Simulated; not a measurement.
# How long does B3LYP take for Ta3Se12?

Ta3Se12 has 15 atoms, and is taken here with a charge of −1 and with spin multiplicity 1. A run at the B3LYP-D4/def2-SVP level (480 basis functions) finished in 7.0 s, on one NVIDIA H100 GPU and 2 threads of an AMD EPYC 7R13 (Zen 3), building on an earlier run.

Neighbour distances: Ta–Ta 3.45 to 3.77 Å, Ta–Se 2.30 to 3.37 Å, Se–Se 2.34 to 2.86 Å. Single points, run with an electronic-structure code. Settings: def2-SVP (480 functions); no search from other starts; density fitting; core potential; started from an earlier run. Each run used one NVIDIA H100 GPU and 2 threads of an AMD EPYC 7R13 (Zen 3).

| Method | Energy (hartree) | HOMO–LUMO gap (eV) | Wall time |
| --- | --- | --- | --- |
| PBE-D4 | −28982.93105 | 0.57 | 5.5 s |
| r²SCAN-D4 | −28987.11792 | 0.73 | 7.0 s |
| B3LYP-D4 | −28987.52896 | 1.73 | 7.0 s |
| r²SCAN0-D4 | −28986.80803 | 2.16 | 7.5 s |
| r²SCANh-D4 | −28986.99148 | 1.29 | 9.0 s |

No ratio to PBE-D4 is drawn for the higher levels, because of a start from an earlier run.

The B3LYP-D4 run was launched with `dft run in.yaml --threads 2 --pin off --events-out ev --progress --plain --max-ram 32768MiB --backend cuda --devices 0, --max-vram 18GiB`.

Each time is the wall time of a single run on a host shared with other jobs, which makes it rough. Other jobs may have used the GPU too. The times of the program are those of a development build of December 2026. The results hold for the settings shown, and need not be converged.
